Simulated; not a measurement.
How long does CCSD(T) take for CH8BClSi2?

CH8BClSi2 (SMILES C[SiH](Cl)B[SiH3]) has 13 atoms, and is taken here as neutral and with spin multiplicity 1. A run at the CCSD(T)/def2-TZVPP level (300 basis functions) needed 5.0 min, on 4 threads of an Arm Neoverse V1. Every run below took under ten minutes.

Neighbour distances include: Si–Cl 2.08 Å, Si–C 1.87 Å, B–Si 2.00 Å, Si–H 1.49 to 1.50 Å. Single points, computed with an electronic-structure code. Each run used 4 threads of an Arm Neoverse V1.

Method      Basis                       Energy (hartree)  Correlation energy (hartree)  HOMO–LUMO gap (eV)  Dipole (D)  Wall time  Notes
LDA         def2-TZVPP (300 functions)  −1102.49870       –                             2.57                –           1.9 s
BLYP-D4     def2-TZVPP (300 functions)  −1106.98861       –                             2.80                –           3.4 s
B97M-V      def2-TZVPP (300 functions)  −1106.77670       –                             3.23                –           14 s
r²SCAN-D4   def2-TZVPP (300 functions)  −1106.90004       –                             3.23                2.05        7.0 s      also forces
HSE06-D4    def2-TZVPP (300 functions)  −1106.52321       –                             4.07                –           5.5 s
PBE0-D4     def2-TZVPP (300 functions)  −1106.54994       –                             4.85                –           5.0 s
r²SCAN0-D4  def2-TZVPP (300 functions)  −1106.88831       –                             5.15                –           8.0 s
B2PLYP      def2-TZVPP (300 functions)  −1106.58127       –                             –                   –           8.5 s      17 frozen orbitals
MP2         def2-QZVPP (564 functions)  −1105.45897       −0.76692                      –                   –           37 s       17 frozen orbitals
RPA@PBE     def2-TZVPP (300 functions)  −1105.89377       −1.30128                      –                   –           7.5 s      17 frozen orbitals
CCSD(T)     def2-TZVPP (300 functions)  −1105.48041       −0.82194                      –                   –           5.0 min    17 frozen orbitals

With matching settings and hardware, B2PLYP/def2-TZVPP took about 4.5 times as long as LDA/def2-TZVPP, RPA@PBE/def2-TZVPP about 3.9 times and CCSD(T)/def2-TZVPP about 160 times. No ratio to LDA/def2-TZVPP is drawn for r²SCAN-D4/def2-TZVPP or MP2/def2-QZVPP, since the runs differ in settings.

The CCSD(T)/def2-TZVPP run was launched with:
    dft run in.yaml --threads 4 --pin off --events-out ev --progress --plain --max-ram 10444MiB

Times are wall-clock times, each measured once on a shared host, where other jobs can slow it. The times of the program are those of a development build of December 2026. Unless noted, its times include a search for a lower state from other starts. The results hold for the settings shown, and need not be converged.
